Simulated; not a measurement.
# Ta12N20F at 3 levels of theory: results, times and hardware

The system is a supercell of composition Ta12N20F with a charge of −1 per cell. A run at the HSE06 level (33 atoms, 1×1×1 shifted k mesh) needed 27 s, on 8 threads of an Intel Xeon Platinum 8488C (Sapphire Rapids). Every run below took under a minute.

Cell: 33 atoms, edges of 5.462, 10.924 and 10.235 Å, angles of 90°, 90° and 138.4°, 12.28 Å³ per atom. Single points with forces, run with an electronic-structure code. Settings: a 1×1×1 shifted k mesh; no spin polarisation. Each one ran with 8 threads of an Intel Xeon Platinum 8488C (Sapphire Rapids).
- LDA (plane waves to 420 eV with PAW (an earlier set)): 6.7 s; gap 1.99 eV, largest force 0.153 eV/Å
- r²SCAN (plane waves to 500 eV with PAW (an earlier set)): 4.4 s; gap 2.39 eV, largest force 0.280 eV/Å
- HSE06 (plane waves to 420 eV with PAW (an earlier set)): 27 s; gap 3.20 eV, largest force 0.370 eV/Å

No ratio to LDA is drawn for r²SCAN or HSE06, because of different settings or possibly different loads on the hosts. The gap is 1.21 eV wider with HSE06 than with LDA. At one k point in this cell, the results of HSE06 may be off.

The HSE06 run was launched with `dft run input.yaml --threads 8 --pin off --max-ram 19783MiB --backend cpu --events-out ev --progress --plain --runs-dir out`.

Each time is the wall time of a single run on a host shared with other jobs, which makes it rough. The program was a development build of December 2026, and later builds may differ in speed. Gaps lie between the cell's highest filled and lowest empty level on the k mesh. The 1×1×1 mesh is coarse, and a denser one would cost more. Results belong to these settings; their convergence is not shown here.
